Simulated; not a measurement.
# The cost of calculations on C3H11FGaN

C3H11FGaN (SMILES CC[CH2][GaH-]([NH3+])[F]) has 17 atoms, and is taken here as neutral and with spin multiplicity 1. A run at the CCSD(T)/def2-SVP level (157 basis functions) finished in 49 s, on 4 threads of an Arm Neoverse V2. Every run below took under a minute.

Neighbour distances include: Ga–F 1.81 Å, Ga–N 2.13 Å, Ga–C 1.98 Å, C–C 1.53 to 1.54 Å. Single points, computed with an electronic-structure code. Hardware for each run: 4 threads of an Arm Neoverse V2.

| Method | Basis | Energy (hartree) | Correlation energy (hartree) | HOMO–LUMO gap (eV) | Dipole (D) | Wall time | Notes |
| --- | --- | --- | --- | --- | --- | --- | --- |
| PBE0 | def2-SVPD (229 functions) | −2199.47161 | – | 6.71 | 5.22 | 6.9 s | also forces |
| MP2 | def2-TZVPP (357 functions) | −2198.58623 | −1.25650 | – | – | 8.7 s | 14 frozen orbitals |
| CCSD(T) | def2-SVP (157 functions) | −2197.87548 | −1.11398 | – | – | 49 s | 14 frozen orbitals |

No ratio to PBE0/def2-SVPD is drawn for MP2/def2-TZVPP or CCSD(T)/def2-SVP, since the runs differ in settings.

Another geometry was used too. Neighbour distances include: Ga–F 1.78 Å, Ga–N 2.23 Å, Ga–C 2.04 Å, C–C 1.52 to 1.53 Å. Single point, run with an electronic-structure code. Settings: def2-SVP (157 functions); no search from other starts. r²SCAN-D4 took 1.7 s on 4 threads of an Arm Neoverse V2. Result: energy −2199.84694 hartree.

The CCSD(T)/def2-SVP run was launched with `dft run input.yaml --threads 4 --pin off --max-ram 7830MiB --events-out events.jsonl --progress --plain --runs-dir runs`.

Times are wall-clock times, each measured once on a shared host, where other jobs can slow it. The times of the program are those of a development build of December 2026. Unless noted, its times include a search for a lower state from other starts. The results hold for the settings shown, and need not be converged.
